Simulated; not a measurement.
# Timings for C4H8GeOS: r²SCAN, CCSD(T) and more

C4H8GeOS (SMILES CC1[S][GeH2][CH2]C1=O) has 15 atoms, and is taken here as neutral and with spin multiplicity 1. A run at the CCSD(T)/def2-SVP level (160 basis functions) took 61 s, on 4 threads of an Arm Neoverse V1.

Neighbour distances include: Ge–S 2.24 Å, Ge–C 1.96 Å, C–S 1.84 Å, C–O 1.20 Å. Single points, run with an electronic-structure code. Each run used 4 threads of an Arm Neoverse V1.
- MP2 (def2-TZVPP, 357 functions; 19 frozen orbitals): 14 s; energy −2705.33822 hartree, correlation energy −1.32550 hartree
- CCSD(T) (def2-SVP, 160 functions; 19 frozen orbitals): 61 s; energy −2704.52769 hartree, correlation energy −1.18105 hartree

No cost ratio is given, since the runs differ in settings.

Another geometry was used too. Neighbour distances include: Ge–S 2.21 Å, Ge–C 1.99 Å, C–S 1.84 Å, C–O 1.20 Å. Single point, computed with an electronic-structure code. Settings: def2-SVP (160 functions); no search from other starts. r²SCAN-D4 took 3.0 s on 4 threads of an Arm Neoverse V1. Result: energy −2706.96341 hartree.

The CCSD(T)/def2-SVP run was launched with `dft run input.yaml --threads 4 --pin off --max-ram 7830MiB --events-out events.jsonl --progress --plain --runs-dir runs`.

Each time is the wall time of a single run on a host shared with other jobs, which makes it rough. The program was a development build of December 2026, and later builds may differ in speed. Unless noted, its times include a search for a lower state from other starts. Results belong to these settings; their convergence is not shown here.
